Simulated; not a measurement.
PtSe2: results and run times by method

The system is a crystal of composition PtSe2. A run at the HSE06 level (6 atoms, 4×4×4 k mesh) needed 54 s, on 4 threads of an Arm Neoverse V2. Every run below took under five minutes.

Cell: 6 atoms, space group I4_1/amd, edges of 6.772 Å, angles of 136.2°, 136.2° and 63.7°, 24.50 Å³ per atom. Single points with forces and stress, computed with an electronic-structure code. Settings: no spin polarisation.

Method  Basis        k mesh  Gap (eV)  Pressure (GPa)  Largest force (eV/Å)  Wall time  Hardware                          Notes
PBE     PAW, 420 eV  6×6×6   none      2.3             0.053                 4.6 s      4 threads, Arm Neoverse V2        also fields on a grid
r²SCAN  PAW, 500 eV  8×8×8   none      0.0             0.043                 27 s       2 threads, AMD EPYC 7R13 (Zen 3)  also bands on a path and fields on a grid
HSE06   PAW, 420 eV  4×4×4   none      −1.2            0.061                 54 s       4 threads, Arm Neoverse V2

No ratio to PBE is drawn for r²SCAN or HSE06, since the runs differ in hardware or settings.

Starting cell: 6 atoms, space group I4_1/amd, edges of 6.804 Å, angles of 136.8°, 136.8° and 62.7°, 24.26 Å³ per atom. Relaxation of cell and atoms, run with an electronic-structure code. Settings: plane waves to 500 eV with PAW; a 6×6×6 k mesh; no spin polarisation. r²SCAN+rVV10 took 3.4 min on 2 threads of an Intel Xeon at 2.5 GHz (Skylake/Cascade Lake). Result: relaxed volume 23.94 Å³/atom, no gap.

The HSE06 run was launched with:
    dft run input.yaml --threads 4 --pin off --max-ram 4608MiB --backend cpu --events-out ev --progress --plain --runs-dir out

Each time is the wall time of a single run on a shared host, where other jobs can slow it. The program was a development build of December 2026, and later builds may differ in speed. Results belong to these settings; their convergence is not shown here.
